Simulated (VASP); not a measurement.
# What PBE and r²SCAN cost for LiAgC2

The system is a crystal of composition LiAgC2. A run at the r²SCAN level (4 atoms, 9×9×6 k mesh) finished in 4.4 min in VASP, with 1 MPI rank on an Intel Xeon (Emerald Rapids). Every run below took under five minutes.

Cell: 4 atoms, space group P-6m2, edges of 3.825, 3.825 and 4.851 Å, angles of 90°, 90° and 120°, 15.37 Å³ per atom. Single point with forces and stress, computed with VASP 6.6.1. Settings: plane waves to 520 eV with PAW (Ag, C, Li_sv); a 9×9×6 k mesh; no spin polarisation. PBE took 37 s with 1 MPI rank on an AMD EPYC 7R13 (Zen 3). Result: gap 0.91 eV, largest force 8.114 eV/Å.

The forces show that the atoms are well away from equilibrium.

Another cell: 4 atoms, space group P-6m2, edges of 3.930, 3.930 and 5.157 Å, angles of 90°, 90° and 120°, 17.25 Å³ per atom. Single point with forces and stress, run with VASP 6.6.1. Settings: plane waves to 830 eV with PAW (Ag, C, Li_sv); a 9×9×6 k mesh; no spin polarisation. r²SCAN took 4.4 min with 1 MPI rank on an Intel Xeon (Emerald Rapids). Result: no gap, pressure 1.9 GPa, largest force 15.707 eV/Å.

The forces show that the atoms are well away from equilibrium. The time of r²SCAN includes a first step with PBE, which took 68 s.

Each step of the r²SCAN run was launched with `mpirun -np 1 vasp_std > vasp.out`.

Each time is the wall time of a single run on a host shared with other jobs, which makes it rough. Gaps are read on the k mesh, which can miss the band edges. Results belong to these settings; their convergence is not shown here.
